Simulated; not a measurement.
# How long does CCSD(T) take for C4H9BGeSi?

C4H9BGeSi (SMILES BC1=[C]([GeH3])C=C[SiH2]1) has 16 atoms, and is taken here as neutral and with spin multiplicity 1. A run at the CCSD(T)/def2-SVP level (165 basis functions) needed 2.3 min, on 2 threads of an Intel Xeon at 2.5 GHz (Skylake/Cascade Lake).

Neighbour distances include: Ge–C 1.99 Å, Si–C 1.88 to 1.89 Å, C–C 1.36 to 1.49 Å, B–C 1.53 Å. Single points, computed with an electronic-structure code. Hardware for each run: 2 threads of an Intel Xeon at 2.5 GHz (Skylake/Cascade Lake).

| Method | Basis | Energy (hartree) | Correlation energy (hartree) | Wall time | Notes |
| --- | --- | --- | --- | --- | --- |
| MP2 | def2-TZVPP (371 functions) | −2546.82077 | −1.11062 | 67 s | 19 frozen orbitals |
| CCSD(T) | def2-SVP (165 functions) | −2546.18371 | −1.03550 | 2.3 min | 19 frozen orbitals |

No ratio is drawn from the two times, since the runs differ in settings.

Another geometry was used too. Neighbour distances include: Ge–C 1.96 Å, Si–C 1.89 to 1.90 Å, C–C 1.34 to 1.45 Å, B–C 1.53 Å. Single point, run with an electronic-structure code. Settings: def2-SVP (165 functions); no search from other starts. r²SCAN-D4 took 8.1 s on 2 threads of an Intel Xeon at 2.5 GHz (Skylake/Cascade Lake). Result: energy −2548.48321 hartree, HOMO–LUMO gap 3.04 eV.

The CCSD(T)/def2-SVP run was launched with `dft run input.yaml --threads 2 --pin off --max-ram 5220MiB --events-out events.jsonl --progress --plain --runs-dir runs`.

Each time is the wall time of a single run on a host shared with other jobs, which makes it rough. The times of the program are those of a development build of December 2026. Unless noted, its times include a search for a lower state from other starts. The results hold for the settings shown, and need not be converged.
